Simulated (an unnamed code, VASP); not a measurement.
# Si13C3 at 2 levels of theory: results, times and hardware

The system is a periodic cell of composition Si13C3. A run at the r²SCAN level (64 atoms, 1×1×1 shifted k mesh) took 46 min in VASP, with 1 MPI rank on an Intel Xeon 6975P-C (Granite Rapids).

Cell: 64 atoms, space group P1, edges of 10.054 Å, angles of 90°, 15.88 Å³ per atom. Single points with forces and stress, run with VASP 6.6.1. Settings: plane waves to 520 eV with PAW (C, Si); a 1×1×1 shifted k mesh; no spin polarisation; symmetry off.

| Method | Gap (eV) | Pressure (GPa) | Largest force (eV/Å) | Wall time | Hardware |
| --- | --- | --- | --- | --- | --- |
| PBEsol | 0.35 | 0.1 | 0.271 | 19 min | 1 MPI rank, AMD EPYC 7R13 (Zen 3) |
| r²SCAN | 0.60 | 0.7 | 0.533 | 46 min | 1 MPI rank, Intel Xeon 6975P-C (Granite Rapids) |

No ratio is drawn from the two times, since the runs differ in hardware and settings. From PBEsol to r²SCAN the gap goes from 0.35 to 0.60 eV. The time of r²SCAN includes a first step with PBE, which took 12 min. A busy host probably lengthened the run of r²SCAN.

The cell is the same as above. Single point with forces, populations and analysis of states, computed with the unnamed code. Settings: plane waves to 500 eV with PAW; a 1×1×1 shifted k mesh; no spin polarisation; symmetry off. r²SCAN result: gap 0.61 eV, largest force 0.436 eV/Å.

A busy host probably lengthened the run of r²SCAN.

Each step of the r²SCAN (VASP) run was launched with `mpirun -np 1 vasp_std > vasp.out`.

Each time is the wall time of a single run on a shared host, where other jobs can slow it. Gaps are read on the k mesh, which can miss the band edges. The results hold for the settings shown, and need not be converged.
